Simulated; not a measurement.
How long does CCSD(T) take for C3H9BrO2Si?

C3H9BrO2Si (SMILES CCO[SiH](Br)OC) has 16 atoms, and is taken here as neutral and with spin multiplicity 1. A run at the CCSD(T)/def2-SVP level (165 basis functions) finished in 86 s, on 4 threads of an Arm Neoverse V1. Every run below took under five minutes.

Neighbour distances include: Si–Br 2.23 Å, Si–O 1.65 Å, C–O 1.41 to 1.42 Å, C–C 1.52 Å. Single points, run with an electronic-structure code. Each run used 4 threads of an Arm Neoverse V1.

Method   Basis                       Energy (hartree)  Correlation energy (hartree)  Wall time  Notes
MP2      def2-TZVPP (371 functions)  −3131.56890       −1.38650                      16 s       19 frozen orbitals
CCSD(T)  def2-SVP (165 functions)    −3130.64583       −1.20844                      86 s       19 frozen orbitals

No cost ratio is given, since the runs differ in settings.

Another geometry was used too. Neighbour distances include: Si–Br 2.19 Å, Si–O 1.61 Å, C–O 1.40 Å, C–C 1.52 Å. Single point, computed with an electronic-structure code. Settings: def2-SVP (165 functions); no search from other starts. r²SCAN-D4 took 2.9 s on 4 threads of an Arm Neoverse V1. Result: energy −3133.15739 hartree.

The CCSD(T)/def2-SVP run was launched with:
    dft run input.yaml --threads 4 --pin off --max-ram 7830MiB --events-out events.jsonl --progress --plain --runs-dir runs

Times are wall-clock times, each measured once on a host shared with other jobs, which makes it rough. The program was a development build of December 2026, and later builds may differ in speed. Unless noted, its times include a search for a lower state from other starts. Results belong to these settings; their convergence is not shown here.
